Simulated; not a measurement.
# What r²SCAN and CCSD(T) cost for LiSiH2F

LiSiH2F (SMILES [F][Li-][SiH2+]) has 5 atoms, and is taken here as neutral and with spin multiplicity 1. A run at the CCSD(T)/def2-TZVPP level (120 basis functions) finished in 7.8 s, on 1 thread of an Arm Neoverse V2.

Neighbour distances: Li–Si 2.55 Å, Li–F 1.55 Å, Si–H 1.48 Å. Single points, computed with an electronic-structure code. Each run used 1 thread of an Arm Neoverse V2.

| Method | Basis | Energy (hartree) | Wall time | Notes |
| --- | --- | --- | --- | --- |
| r²SCAN-D4 | def2-SVP (51 functions) | −397.77324 | 1.1 s | no search from other starts |
| HF | STO-3G (21 functions) | −392.11080 | 0.10 s |  |

No cost ratio is given, since the runs differ in settings.

Another geometry was used too. Neighbour distances: Li–Si 2.71 Å, Li–F 1.58 Å, Si–H 1.51 Å. Single point, computed with an electronic-structure code. Settings: def2-TZVPP (120 functions). CCSD(T) (6 frozen orbitals) took 7.8 s on 1 thread of an Arm Neoverse V2. Result: energy −397.48271 hartree, correlation energy −0.45475 hartree.

The CCSD(T)/def2-TZVPP run was launched with `dft run input.yaml --threads 1 --pin off --max-ram 2610MiB --events-out events.jsonl --progress --plain --runs-dir runs`.

Each time is the wall time of a single run on a shared host, where other jobs can slow it. The program was a development build of December 2026, and later builds may differ in speed. Unless noted, its times include a search for a lower state from other starts. Results belong to these settings; their convergence is not shown here.
